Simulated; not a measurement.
# The cost of calculations on SiNSF

SiNSF (SMILES FSN=[Si]) has 4 atoms, and is taken here as neutral and with spin multiplicity 3, which need not be its ground state. A run at the r²SCAN-D4/def2-SVP level (64 basis functions) finished in 2.7 s, on 1 thread of an Arm Neoverse V1.

Neighbour distances: S–F 1.97 Å, N–S 1.53 Å, Si–N 1.66 Å. Single points, computed with an electronic-structure code. Settings: unrestricted. Hardware for each run: 1 thread of an Arm Neoverse V1.
- r²SCAN-D4 (def2-SVP, 64 functions; no search from other starts): 2.7 s; energy −841.70749 hartree
- HF (STO-3G, 28 functions): 1.4 s; energy −830.38938 hartree

No ratio is drawn from the two times, since the runs differ in settings. ⟨S²⟩ of the unrestricted determinant reaches 2.51, against 2.00 for a pure spin state.

The r²SCAN-D4/def2-SVP run was launched with `dft run input.yaml --threads 1 --pin off --max-ram 2610MiB --events-out events.jsonl --progress --plain --runs-dir runs`.

Times are wall-clock times, each measured once on a host shared with other jobs, which makes it rough. The program was a development build of December 2026, and later builds may differ in speed. Unless noted, its times include a search for a lower state from other starts. The results hold for the settings shown, and need not be converged.
